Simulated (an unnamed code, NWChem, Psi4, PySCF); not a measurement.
# The cost of calculations on CH3Br

CH3Br (SMILES CBr) has 5 atoms, and is taken here as neutral and with spin multiplicity 3, which need not be its ground state. A run at the CCSD(T)/cc-pVTZ level (115 basis functions) finished in 4.8 min in the unnamed code, on 1 thread of an Arm Neoverse V1.

Neighbour distances: C–Br 1.93 Å, C–H 1.09 Å. Single points, computed with the unnamed code. Settings: unrestricted. Each run used 1 thread of an Arm Neoverse V1.

| Method | Basis | Energy (hartree) | Correlation energy (hartree) | Wall time | Notes |
| --- | --- | --- | --- | --- | --- |
| PBE | cc-pVTZ (115 functions) | −2613.47435 | – | 2.0 min |  |
| SVWN5 | cc-pVTZ (115 functions) | −2609.98072 | – | 43 s |  |
| HF | cc-pVTZ (115 functions) | −2611.88811 | – | 63 s |  |
| B3LYP | cc-pVTZ (115 functions) | −2613.95046 | – | 3.0 min |  |
| BHLYP | cc-pVTZ (115 functions) | −2613.87903 | – | 3.4 min |  |
| CAM-B3LYP | cc-pVTZ (115 functions) | −2614.01536 | – | 2.1 min |  |
| B2PLYP | STO-3G (26 functions) | −2584.75759 | – | 46 s | 10 frozen orbitals |
| MP2 | cc-pVTZ (115 functions) | −2612.27956 | −0.39144 | 91 s | 10 frozen orbitals |
| CCSD(T) | cc-pVTZ (115 functions) | −2612.32352 | −0.43540 | 4.8 min | 10 frozen orbitals |
| CCSDT | STO-3G (26 functions) | −2583.61729 | −0.06384 | 3.9 s | 10 frozen orbitals |
| CCSDT(Q) | STO-3G (26 functions) | −2583.61731 | −0.06386 | 5.1 s | 10 frozen orbitals |
| full CI | STO-3G (26 functions) | −2583.61731 | – | 18 s | 10 frozen orbitals |

No ratio to PBE/cc-pVTZ is drawn for the higher levels, because of different settings or searches for a lower state. MP2/cc-pVTZ gives 90 % of the correlation energy of CCSD(T)/cc-pVTZ.

The geometry is the same as above. Single points, computed with Psi4 1.11. Settings: cc-pVTZ (115 functions); unrestricted.

| Method | Energy (hartree) | Correlation energy (hartree) | Dipole (D) | Hardware | Notes |
| --- | --- | --- | --- | --- | --- |
| PBE | −2613.47435 | – | 0.47 | 1 thread, Intel Xeon Platinum 8259CL (Cascade Lake) |  |
| r²SCAN | −2613.87612 | – | 0.54 | 1 thread, Intel Xeon 6975P-C (Granite Rapids) | also forces |
| HF | −2611.88811 | – | 0.30 | 1 thread, Intel Xeon Platinum 8259CL (Cascade Lake) |  |
| ωB97X-V | −2613.65966 | – | 0.29 | 1 thread, Intel Xeon Platinum 8259CL (Cascade Lake) |  |
| DSD-PBEP86 | −2612.96288 | – | – | 1 thread, AMD EPYC 7571 | 10 frozen orbitals; density fitting for correlation |
| MP2 | −2612.27956 | −0.39145 | – | 1 thread, Intel Xeon Platinum 8259CL (Cascade Lake) | 10 frozen orbitals |
| MP3 | −2612.30428 | −0.41616 | – | 1 thread, AMD EPYC 7571 | 10 frozen orbitals |

No ratio to PBE is drawn for the higher levels, because of different hardware or settings or possibly different loads on the hosts.

The geometry is the same as above. Single points, run with PySCF 2.14.0. Settings: cc-pVTZ (115 functions); unrestricted.

| Method | Energy (hartree) | Dipole (D) | Hardware | Notes |
| --- | --- | --- | --- | --- |
| PBE | −2613.47435 | 0.47 | 1 thread, Arm Neoverse V1 |  |
| r²SCAN | −2613.87600 | 0.54 | 1 thread, Arm Neoverse V1 |  |
| B3LYP | −2613.95046 | 0.34 | 1 thread, Arm Neoverse V1 |  |
| B2PLYP | −2613.47427 | – | 1 thread, Arm Neoverse V2 | 10 frozen orbitals |

The geometry is the same as above. Single points, run with NWChem 7.3.0. Settings: cc-pVTZ (115 functions); unrestricted.

| Method | Energy (hartree) | Dipole (D) | Hardware | Notes |
| --- | --- | --- | --- | --- |
| PBE | −2613.47435 | – | 1 thread, AMD EPYC 9R45 (Zen 5) |  |
| M06-L | −2613.81377 | – | 1 thread, AMD EPYC 9R45 (Zen 5) |  |
| PBE0 | −2613.56832 | 0.38 | 1 thread, AMD EPYC 9R45 (Zen 5) |  |
| B2PLYP | −2613.47427 | – | 1 thread, Intel Xeon 6975P-C (Granite Rapids) | 10 frozen orbitals |

The CCSD(T)/cc-pVTZ run was launched with `dft run job.yaml --threads 1 --pin off --max-ram 3480MiB --events-out events.jsonl --progress --plain --runs-dir runs`.

Each time is the wall time of a single run on a shared host, where other jobs can slow it. The times of the unnamed code are those of a development build of December 2026. Unless noted, its times include a search for a lower state from other starts. The results hold for the settings shown, and need not be converged.
